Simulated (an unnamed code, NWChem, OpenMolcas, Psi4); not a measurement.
# How long does CCSD(T) take for SiNH4O?

SiNH4O has 7 atoms, and is taken here with a charge of +1 and with spin multiplicity 1. A run at the CCSD(T)/def2-TZVP level (123 basis functions) finished in 9.3 s in the unnamed code, on 1 thread of an Arm Neoverse V2.

Neighbour distances include: Si–O 1.59 Å, Si–N 1.65 Å, Si–H 1.46 Å, O–H 0.97 Å. Single points, computed with the unnamed code. Settings: def2-TZVP (123 functions). Each run used 1 thread of an Arm Neoverse V2.

| Method | Energy (hartree) | Correlation energy (hartree) | Wall time | Notes |
| --- | --- | --- | --- | --- |
| PBE | −421.43575 | – | 1.5 s |  |
| SVWN5 | −419.57826 | – | 0.89 s |  |
| r²SCAN | −421.63968 | – | 3.3 s |  |
| HF | −420.46473 | – | 0.66 s |  |
| B3LYP | −421.75817 | – | 1.8 s |  |
| PBE0-D4 | −421.46811 | – | 1.8 s |  |
| ωB97M-V | −421.66902 | – | 7.2 s |  |
| B2PLYP | −421.52267 | – | 2.9 s | 7 frozen orbitals |
| MP2 | −421.00369 | −0.53895 | 1.1 s | 7 frozen orbitals |
| RPA@PBE | −421.29260 | −0.86619 | 3.6 s | 7 frozen orbitals |
| CCSD(T) | −421.04429 | −0.57956 | 9.3 s | 7 frozen orbitals |

On like hardware and at like settings, B2PLYP took about 2.0 times as long as PBE, MP2 about 0.74 times and RPA@PBE about 2.5 times. A ratio under one can come from fewer iterations or a quieter host. No ratio to PBE is drawn for r²SCAN or CCSD(T), since the runs differ in settings. MP2 gives 93 % of the correlation energy of CCSD(T).

Another geometry was used too. Neighbour distances include: Si–O 1.65 Å, Si–N 1.72 Å, Si–H 1.50 Å, O–H 0.96 Å. Single points, run with Psi4 1.11. Settings: 6-311+G** (98 functions).

| Method | Energy (hartree) | Correlation energy (hartree) | HOMO–LUMO gap (eV) | Hardware | Notes |
| --- | --- | --- | --- | --- | --- |
| SVWN5 | −419.50490 | – | 2.79 | 1 thread, Intel Xeon 6975P-C (Granite Rapids) | also forces |
| TPSS | −421.69419 | – | 2.93 | 1 thread, Intel Xeon 6975P-C (Granite Rapids) | also forces |
| HF | −420.36708 | – | 11.26 | 1 thread, Intel Xeon 6975P-C (Granite Rapids) | also forces |
| HSE06 | −421.41192 | – | 4.12 | 1 thread, Intel Xeon 6975P-C (Granite Rapids) | also forces |
| DSD-PBEP86 | −421.12646 | – | – | 1 thread, Intel Xeon 6975P-C (Granite Rapids) | 7 frozen orbitals; density fitting for correlation |
| MP2 | −420.84522 | −0.47814 | – | 1 thread, Intel Xeon 6975P-C (Granite Rapids) | 7 frozen orbitals |
| MP3 | −420.85591 | −0.48883 | – | 1 thread, Intel Xeon 6975P-C (Granite Rapids) | 7 frozen orbitals |
| CCSD | −420.86660 | −0.49952 | – | 1 thread, AMD EPYC 9R45 (Zen 5) | 7 frozen orbitals |

MP2 gives 96 % of the correlation energy of CCSD.

The geometry is the same as just above. Single points, run with OpenMolcas 26.06. Settings: 6-311+G** (98 functions). Each run used 1 thread of an Intel Xeon at 2.5 GHz (Skylake/Cascade Lake).

| Method | Energy (hartree) | Correlation energy (hartree) | HOMO–LUMO gap (eV) | Notes |
| --- | --- | --- | --- | --- |
| PBE | −421.36295 | – | 2.79 |  |
| r²SCAN | −421.56040 | – | 3.17 |  |
| HF | −420.36708 | – | 11.26 |  |
| PBE0 | −421.38443 | – | 4.91 |  |
| B2PLYP | −421.41871 | – | – | 7 frozen orbitals |
| MP2 | −420.84522 | −0.47814 | – | 7 frozen orbitals |

The geometry is the same as just above. Single points, computed with NWChem 7.3.0. Settings: 6-311+G** (98 functions). Each run used 1 thread of an Intel Xeon at 2.3 GHz.

| Method | Energy (hartree) | Correlation energy (hartree) | HOMO–LUMO gap (eV) | Notes |
| --- | --- | --- | --- | --- |
| SVWN5 | −419.50490 | – | – |  |
| HF | −420.36708 | – | – |  |
| PBE0 | −421.38443 | – | 4.91 |  |
| MP2 | −420.84522 | −0.47814 | – | 7 frozen orbitals |
| CCSD(T) | −420.88400 | −0.51692 | – | 7 frozen orbitals |

MP2 gives 92 % of the correlation energy of CCSD(T).

The CCSD(T)/def2-TZVP run was launched with `dft run job.yaml --threads 1 --pin off --max-ram 3480MiB --events-out events.jsonl --progress --plain --runs-dir runs`.

Each time is the wall time of a single run on a shared host, where other jobs can slow it. The unnamed code was a development build of December 2026, and later builds may differ in speed. Unless noted, its times include a search for a lower state from other starts. Results belong to these settings; their convergence is not shown here.
